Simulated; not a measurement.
# BeH2O2: results and run times by method

BeH2O2 has 5 atoms, and is taken here with a charge of +1 and with spin multiplicity 2. A run at the CCSD(T)/def2-TZVPP level (109 basis functions) needed 12 s, on 4 threads of an Arm Neoverse V1, building on an earlier run. Every run below took under a minute.

Neighbour distances: Be–O 1.43 Å, O–H 0.95 Å. Single points, run with an electronic-structure code. Settings: unrestricted. Each one ran with 4 threads of an Arm Neoverse V1.

| Method | Basis | Energy (hartree) | Correlation energy (hartree) | Wall time | Notes |
| --- | --- | --- | --- | --- | --- |
| PBE-D4 | def2-TZVP (93 functions) | −165.98589 | – | 0.65 s | no search from other starts; started from an earlier run |
| r²SCAN-D4 | def2-TZVP (93 functions) | −166.08934 | – | 1.3 s | no search from other starts; started from an earlier run |
| PBE0-D4 | def2-TZVP (93 functions) | −165.97506 | – | 1.6 s |  |
| CCSD(T) | def2-TZVPP (109 functions) | −165.86552 | −0.52777 | 12 s | 2 frozen orbitals; no search from other starts; started from an earlier run |

No ratio to PBE-D4/def2-TZVP is drawn for r²SCAN-D4/def2-TZVP, PBE0-D4/def2-TZVP or CCSD(T)/def2-TZVPP, because of different settings or a start from an earlier run.

The CCSD(T)/def2-TZVPP run was launched with `dft run in.yaml --threads 4 --pin off --events-out ev --progress --plain --max-ram 3916MiB`.

Each time is the wall time of a single run on a host shared with other jobs, which makes it rough. The program was a development build of December 2026, and later builds may differ in speed. Unless noted, its times include a search for a lower state from other starts. Results belong to these settings; their convergence is not shown here.
